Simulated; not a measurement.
# CClS2: results and run times by method

CClS2 has 4 atoms, and is taken here with a charge of −1 and with spin multiplicity 1. A run at the CCSD(T)/def2-TZVPPD level (190 basis functions) finished in 20 s, on 2 threads of an Arm Neoverse V2. Every run below took under a minute.

Neighbour distances: C–Cl 1.87 Å, C–S 1.65 Å. Single points, computed with an electronic-structure code. Each one ran with 2 threads of an Arm Neoverse V2.

| Method | Basis | Energy (hartree) | Correlation energy (hartree) | HOMO–LUMO gap (eV) | Wall time | Notes |
| --- | --- | --- | --- | --- | --- | --- |
| PBE-D4 | def2-TZVPPD (190 functions) | −1294.25850 | – | – | 2.2 s |  |
| revPBE-D4 | def2-TZVPPD (190 functions) | −1294.60257 | – | – | 2.3 s |  |
| B97M-V | def2-TZVPPD (190 functions) | −1294.49582 | – | – | 8.0 s |  |
| r²SCAN-D4 | def2-TZVPPD (190 functions) | −1294.71522 | – | – | 5.5 s |  |
| HF | STO-3G (32 functions) | −1278.20093 | – | – | 0.10 s |  |
| B3LYP-D4 | def2-TZVPPD (190 functions) | −1294.87404 | – | – | 3.4 s |  |
| HSE06-D4 | def2-TZVPPD (190 functions) | −1294.32205 | – | – | 3.4 s |  |
| PBE0-D4 | def2-TZVPPD (190 functions) | −1294.34597 | – | 4.19 | 3.5 s |  |
| B2PLYP | def2-TZVPPD (190 functions) | −1294.40390 | – | – | 6.0 s | 16 frozen orbitals |
| MP2 | def2-QZVPPD (300 functions) | −1293.31629 | −0.76942 | – | 12 s | 16 frozen orbitals |
| CCSD(T) | def2-TZVPPD (190 functions) | −1293.29668 | −0.78465 | – | 20 s | 16 frozen orbitals |

At the same numerical settings on the same kind of machine, PBE0-D4/def2-TZVPPD took about 1.6 times as long as PBE-D4/def2-TZVPPD, B2PLYP/def2-TZVPPD about 2.8 times and CCSD(T)/def2-TZVPPD about 9.3 times. No ratio to PBE-D4/def2-TZVPPD is drawn for MP2/def2-QZVPPD, since the runs differ in settings.

The CCSD(T)/def2-TZVPPD run was launched with `dft run in.yaml --threads 2 --pin off --events-out ev --progress --plain --max-ram 5222MiB`.

Times are wall-clock times, each measured once on a shared host, where other jobs can slow it. The program was a development build of December 2026, and later builds may differ in speed. Unless noted, its times include a search for a lower state from other starts. Results belong to these settings; their convergence is not shown here.
